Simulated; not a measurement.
# C7H12: results and run times by method

C7H12 (SMILES CCC1=CCCC1) has 19 atoms, and is taken here as neutral and with spin multiplicity 1. A run at the CCSD(T)/def2-TZVPP level (385 basis functions) finished in 18 s, on one NVIDIA H100 GPU and 2 threads of an AMD EPYC 7R13 (Zen 3). Every run below took under a minute.

Neighbour distances: C–C 1.33 to 1.54 Å, C–H 1.09 to 1.10 Å. Single points, run with an electronic-structure code. Each one ran with one NVIDIA H100 GPU and 2 threads of an AMD EPYC 7R13 (Zen 3).

| Method | Basis | Energy (hartree) | Correlation energy (hartree) | HOMO–LUMO gap (eV) | Dipole (D) | Wall time | Notes |
| --- | --- | --- | --- | --- | --- | --- | --- |
| LDA | def2-TZVPP (385 functions) | −271.47012 | – | 5.09 | – | 3.5 s |  |
| BLYP-D4 | def2-TZVPP (385 functions) | −273.93077 | – | 5.16 | – | 3.3 s |  |
| B97M-V | def2-TZVPP (385 functions) | −274.07040 | – | 5.66 | – | 6.5 s |  |
| r²SCAN-D4 | def2-TZVPP (385 functions) | −273.88801 | – | 5.59 | 0.27 | 4.6 s | also forces |
| HSE06-D4 | def2-TZVPP (385 functions) | −273.71501 | – | 6.49 | – | 5.0 s |  |
| PBE0-D4 | def2-TZVPP (385 functions) | −273.73320 | – | 7.26 | – | 3.2 s |  |
| ωB97X-V | def2-TZVPP (385 functions) | −273.98482 | – | 11.67 | – | 4.2 s |  |
| B2PLYP | def2-TZVPP (385 functions) | −273.79378 | – | – | – | 3.8 s | 7 frozen orbitals |
| MP2 | def2-QZVPP (759 functions) | −273.41754 | −1.25504 | – | – | 7.0 s | 7 frozen orbitals |
| RPA@PBE | def2-TZVPP (385 functions) | −274.04834 | −1.96161 | – | – | 3.6 s | 7 frozen orbitals |
| CCSD(T) | def2-TZVPP (385 functions) | −273.44797 | −1.29773 | – | – | 18 s | 7 frozen orbitals |

No ratio to LDA/def2-TZVPP is drawn for the higher levels, because of different settings or a GPU on a shared host.

The CCSD(T)/def2-TZVPP run was launched with `dft run in.yaml --threads 2 --pin off --events-out ev --progress --plain --max-ram 31744MiB --backend cuda --devices 0, --max-vram 18GiB`.

Times are wall-clock times, each measured once on a shared host, where other jobs can slow it. Other jobs may have used the GPU too. The program was a development build of December 2026, and later builds may differ in speed. Unless noted, its times include a search for a lower state from other starts. The results hold for the settings shown, and need not be converged.
